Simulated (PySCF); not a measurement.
# C7H7N: results and run times by method

C7H7N (SMILES C=C1CC(C#N)C1=C) has 15 atoms, and is taken here as neutral and with spin multiplicity 1. An NMR calculation at the PBE0/pcSseg-1 level (171 basis functions) needed 35 s in PySCF, on 1 thread of an Arm Neoverse N1. Every run below took under a minute.

Neighbour distances: C–N 1.14 Å, C–C 1.32 to 1.55 Å, C–H 1.08 to 1.09 Å. NMR calculations with field gradients, run with PySCF 2.14.0 (with in-house routines). Settings: density fitting. Hardware for each run: 1 thread of an Arm Neoverse N1.

| Method | Basis | Mean C shielding (ppm) | Mean H shielding (ppm) | HOMO–LUMO gap (eV) | Wall time | Notes |
| --- | --- | --- | --- | --- | --- | --- |
| OPBE | MINI (47 functions) | 140.9 | 25.53 | 4.05 | 14 s | also a triplet excitation |
| PBE0 | pcSseg-1 (171 functions) | 83.7 | 27.13 | 5.56 | 35 s |  |

No ratio is drawn from the two times, since the runs differ in settings.

Each time is the wall time of a single run on a host shared with other jobs, which makes it rough. Results belong to these settings; their convergence is not shown here.
